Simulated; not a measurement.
# How long does CCSD(T) take for C6H7B?

C6H7B (SMILES BC=C(C#C)C=C) has 14 atoms, and is taken here as neutral and with spin multiplicity 1. A run at the CCSD(T)/def2-SVP level (133 basis functions) needed 24 s, on 2 threads of an Intel Xeon Platinum 8488C (Sapphire Rapids).

Neighbour distances: C–C 1.21 to 1.47 Å, B–C 1.54 Å, C–H 1.07 to 1.10 Å, B–H 1.21 Å. Single points, run with an electronic-structure code. Each run used 2 threads of an Intel Xeon Platinum 8488C (Sapphire Rapids).
- MP2 (def2-TZVPP, 315 functions; 7 frozen orbitals): 12 s; energy −256.97685 hartree, correlation energy −1.03621 hartree
- CCSD(T) (def2-SVP, 133 functions; 7 frozen orbitals): 24 s; energy −256.61313 hartree, correlation energy −0.95427 hartree

No cost ratio is given, since the runs differ in settings.

Another geometry was used too. Neighbour distances: C–C 1.20 to 1.46 Å, B–C 1.53 Å, C–H 1.05 to 1.09 Å, B–H 1.17 Å. Single point, run with an electronic-structure code. Settings: def2-SVP (133 functions); no search from other starts. r²SCAN-D4 took 2.3 s on 2 threads of an Intel Xeon Platinum 8488C (Sapphire Rapids). Result: energy −257.21216 hartree, HOMO–LUMO gap 3.14 eV.

The CCSD(T)/def2-SVP run was launched with `dft run input.yaml --threads 2 --pin off --max-ram 5220MiB --events-out events.jsonl --progress --plain --runs-dir runs`.

Times are wall-clock times, each measured once on a shared host, where other jobs can slow it. The program was a development build of December 2026, and later builds may differ in speed. Unless noted, its times include a search for a lower state from other starts. Results belong to these settings; their convergence is not shown here.
